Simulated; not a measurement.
What PBEsol and HSE06 cost for NaTa8O20

The system is a supercell of composition NaTa8O20. A run at the HSE06 level (29 atoms, 1×1×1 shifted k mesh) finished in 66 s, on 8 threads of an Intel Xeon Platinum 8488C (Sapphire Rapids), building on an earlier run. Every run below took under five minutes.

Cell: 29 atoms, edges of 12.505, 6.727 and 13.272 Å, angles of 68.6°, 30.1° and 81.3°, 16.82 Å³ per atom. Single points with forces, run with an electronic-structure code. Settings: a 1×1×1 shifted k mesh; spin-polarised; total moment held.

Method  Basis                         Gap (eV)  Largest force (eV/Å)  Net moment (μB)  Wall time  Hardware                                                Notes
PBEsol  PAW (an earlier set), 550 eV  0.18      0.013                 1.00             5.9 s      1 × NVIDIA H100 + 2 threads, AMD EPYC 7R13 (Zen 3)
r²SCAN  PAW (an earlier set), 500 eV  0.31      0.135                 1.00             10 s       1 × NVIDIA H100 + 2 threads, AMD EPYC 7R13 (Zen 3)
HSE06   PAW (an earlier set), 420 eV  0.68      0.218                 1.00             66 s       8 threads, Intel Xeon Platinum 8488C (Sapphire Rapids)  started from an earlier run; also populations, field gradients and analysis of states
HSE06   PAW (an earlier set), 420 eV  0.68      0.218                 1.00             40 s       1 × NVIDIA H100 + 2 threads, AMD EPYC 7R13 (Zen 3)      started from an earlier run; also populations, field gradients and analysis of states

No ratio to PBEsol is drawn for r²SCAN, HSE06 (CPU) or HSE06 (GPU), since the runs differ in hardware or settings. At one k point in this cell, the results of HSE06 (CPU) and HSE06 (GPU) may be off.

The HSE06 (CPU) run was launched with:
    dft run input.yaml --threads 8 --pin off --max-ram 19783MiB --backend cpu --events-out ev --progress --plain --runs-dir out

Times are wall-clock times, each measured once on a shared host, where other jobs can slow it. Other jobs may have used the GPU too. The program was a development build of December 2026, and later builds may differ in speed. With spin, its times can include a search for a lower state. Gaps lie between the cell's highest filled and lowest empty level on the k mesh. The 1×1×1 mesh is coarse, and a denser one would cost more. Results belong to these settings; their convergence is not shown here.
